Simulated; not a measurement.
# C2H6Mg at 7 levels of theory: results, times and hardware

C2H6Mg has 9 atoms, and is taken here with a charge of +1 and with spin multiplicity 2. A run at the CCSD(T)/def2-QZVPP level (357 basis functions) finished in 46 s, on one NVIDIA H100 GPU and 2 threads of an AMD EPYC 7R13 (Zen 3).

Neighbour distances: Mg–C 2.10 Å, C–C 1.53 Å, Mg–H 1.71 Å, C–H 1.09 to 1.10 Å. Single points, run with an electronic-structure code. Settings: unrestricted.

| Method | Basis | Energy (hartree) | Correlation energy (hartree) | Wall time | Hardware | Notes |
| --- | --- | --- | --- | --- | --- | --- |
| PBE-D4 | def2-TZVPP (178 functions) | −279.34979 | – | 2.8 s | 2 threads, AMD EPYC 7R13 (Zen 3) |  |
| r²SCAN-D4 | def2-TZVPP (178 functions) | −279.50979 | – | 5.5 s | 2 threads, AMD EPYC 7R13 (Zen 3) |  |
| B3LYP-D4 | def2-TZVPP (178 functions) | −279.62251 | – | 3.3 s | 2 threads, AMD EPYC 7R13 (Zen 3) |  |
| PBE0-D4 | def2-TZVPP (178 functions) | −279.37892 | – | 3.1 s | 2 threads, AMD EPYC 7R13 (Zen 3) |  |
| ωB97M-V | def2-TZVPP (178 functions) | −279.50775 | – | 9.5 s | 2 threads, AMD EPYC 7R13 (Zen 3) |  |
| B2PLYP | def2-TZVPP (178 functions) | −279.43451 | – | 8.5 s | 2 threads, AMD EPYC 7R13 (Zen 3) | 3 frozen orbitals |
| CCSD(T) | def2-TZVPP (178 functions) | −279.13856 | −0.58794 | 7.0 s | 1 × NVIDIA H100 + 2 threads, AMD EPYC 7R13 (Zen 3) | 3 frozen orbitals |
| CCSD(T) | def2-QZVPP (357 functions) | −279.21152 | −0.64784 | 46 s | 1 × NVIDIA H100 + 2 threads, AMD EPYC 7R13 (Zen 3) | 3 frozen orbitals |

No ratio to PBE-D4/def2-TZVPP is drawn for the higher levels, because of different hardware or settings or searches for a lower state.

The CCSD(T)/def2-QZVPP run was launched with `dft run in.yaml --threads 2 --pin off --events-out ev --progress --plain --max-ram 22528MiB --backend cuda --devices 0, --max-vram 18GiB`.

Times are wall-clock times, each measured once on a shared host, where other jobs can slow it. Other jobs may have used the GPU too. The times of the program are those of a development build of December 2026. Unless noted, its times include a search for a lower state from other starts. Results belong to these settings; their convergence is not shown here.
